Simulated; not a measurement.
# Timings for C3H4N2O: r²SCAN, CCSD(T) and more

C3H4N2O (SMILES Cc1ncon1) has 10 atoms, and is taken here as neutral and with spin multiplicity 1. A run at the CCSD(T)/def2-SVP level (104 basis functions) needed 12 s, on 2 threads of an Intel Xeon at 2.7 GHz. Every run below took under a minute.

Neighbour distances include: N–O 1.40 Å, C–O 1.35 Å, C–N 1.30 to 1.39 Å, C–C 1.49 Å. Single points, run with an electronic-structure code. Hardware for each run: 2 threads of an Intel Xeon at 2.7 GHz.

| Method | Basis | Energy (hartree) | Correlation energy (hartree) | Wall time | Notes |
| --- | --- | --- | --- | --- | --- |
| MP2 | def2-TZVPP (242 functions) | −300.87030 | −1.11288 | 7.2 s | 6 frozen orbitals |
| CCSD(T) | def2-SVP (104 functions) | −300.37751 | −0.97227 | 12 s | 6 frozen orbitals |

No cost ratio is given, since the runs differ in settings.

Another geometry was used too. Neighbour distances include: N–O 1.36 Å, C–O 1.33 Å, C–N 1.29 to 1.37 Å, C–C 1.48 Å. Single point, run with an electronic-structure code. Settings: def2-SVP (104 functions); no search from other starts. r²SCAN-D4 took 1.5 s on 2 threads of an Intel Xeon at 2.7 GHz. Result: energy −301.02047 hartree.

The CCSD(T)/def2-SVP run was launched with `dft run input.yaml --threads 2 --pin off --max-ram 4350MiB --events-out events.jsonl --progress --plain --runs-dir runs`.

Each time is the wall time of a single run on a host shared with other jobs, which makes it rough. The times of the program are those of a development build of December 2026. Unless noted, its times include a search for a lower state from other starts. Results belong to these settings; their convergence is not shown here.
